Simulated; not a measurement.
The cost of calculations on C6H4BrNO

C6H4BrNO (SMILES O=Cc1cccnc1Br) has 13 atoms, and is taken here as neutral and with spin multiplicity 1. A run at the CCSD(T)/def2-SVP level (164 basis functions) finished in 4.3 min, on 2 threads of an Intel Xeon at 2.5 GHz (Skylake/Cascade Lake). Every run below took under five minutes.

Neighbour distances include: C–Br 1.92 Å, C–O 1.22 Å, C–N 1.32 to 1.34 Å, C–C 1.40 to 1.49 Å. Single points, run with an electronic-structure code. Each one ran with 2 threads of an Intel Xeon at 2.5 GHz (Skylake/Cascade Lake).

Method   Basis                       Energy (hartree)  Correlation energy (hartree)  Wall time  Notes
MP2      def2-TZVPP (352 functions)  −2933.00857       −1.63198                      72 s       17 frozen orbitals
CCSD(T)  def2-SVP (164 functions)    −2932.08237       −1.42657                      4.3 min    17 frozen orbitals

No ratio is drawn from the two times, since the runs differ in settings.

Another geometry was used too. Neighbour distances include: C–Br 1.88 Å, C–O 1.20 Å, C–N 1.32 Å, C–C 1.38 to 1.47 Å. Single point, run with an electronic-structure code. Settings: def2-SVP (164 functions); no search from other starts. r²SCAN-D4 took 8.1 s on 2 threads of an Intel Xeon at 2.5 GHz (Skylake/Cascade Lake). Result: energy −2934.37427 hartree, HOMO–LUMO gap 3.00 eV.

The CCSD(T)/def2-SVP run was launched with:
    dft run input.yaml --threads 2 --pin off --max-ram 5220MiB --events-out events.jsonl --progress --plain --runs-dir runs

Each time is the wall time of a single run on a host shared with other jobs, which makes it rough. The program was a development build of December 2026, and later builds may differ in speed. Unless noted, its times include a search for a lower state from other starts. Results belong to these settings; their convergence is not shown here.
